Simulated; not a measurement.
# C7: results and run times by method

C7 has 7 atoms, and is taken here with a charge of +1 and with spin multiplicity 2. A run at the MP2/def2-QZVPP level (392 basis functions) took 2.6 min, on 4 threads of an Arm Neoverse V2. Every run below took under five minutes.

Neighbour distances: C–C 1.27 to 1.31 Å. Single points, run with an electronic-structure code. Settings: unrestricted. Hardware for each run: 4 threads of an Arm Neoverse V2.

| Method | Basis | Energy (hartree) | Correlation energy (hartree) | Wall time | Notes |
| --- | --- | --- | --- | --- | --- |
| LDA | def2-TZVPP | −263.62478 | – | 24 s |  |
| PBE-D4 | def2-TZVPP | −265.76600 | – | 53 s |  |
| r²SCAN-D4 | def2-TZVPP | −265.93148 | – | 98 s |  |
| B3LYP-D4 | def2-TZVPP | −266.09393 | – | 51 s |  |
| PBE0-D4 | def2-SVP (98 functions) | −265.44687 | – | 2.6 s |  |
| ωB97M-V | def2-TZVPP | −265.97786 | – | 44 s |  |
| B2PLYP | def2-TZVPP | −265.84668 | – | 64 s | 7 frozen orbitals |
| MP2 | def2-QZVPP (392 functions) | −265.35892 | −0.84812 | 2.6 min | 7 frozen orbitals |

No ratio to PBE-D4/def2-TZVPP is drawn for the higher levels, because of different settings or searches for a lower state. ⟨S²⟩ of the unrestricted determinant reaches 3.09, against 0.75 for a pure spin state.

The MP2/def2-QZVPP run was launched with `dft run input.yaml --threads 4 --pin off --max-ram 10240MiB --backend cpu --events-out ev --progress --plain --runs-dir out`.

Times are wall-clock times, each measured once on a host shared with other jobs, which makes it rough. The program was a development build of December 2026, and later builds may differ in speed. Unless noted, its times include a search for a lower state from other starts. The results hold for the settings shown, and need not be converged.
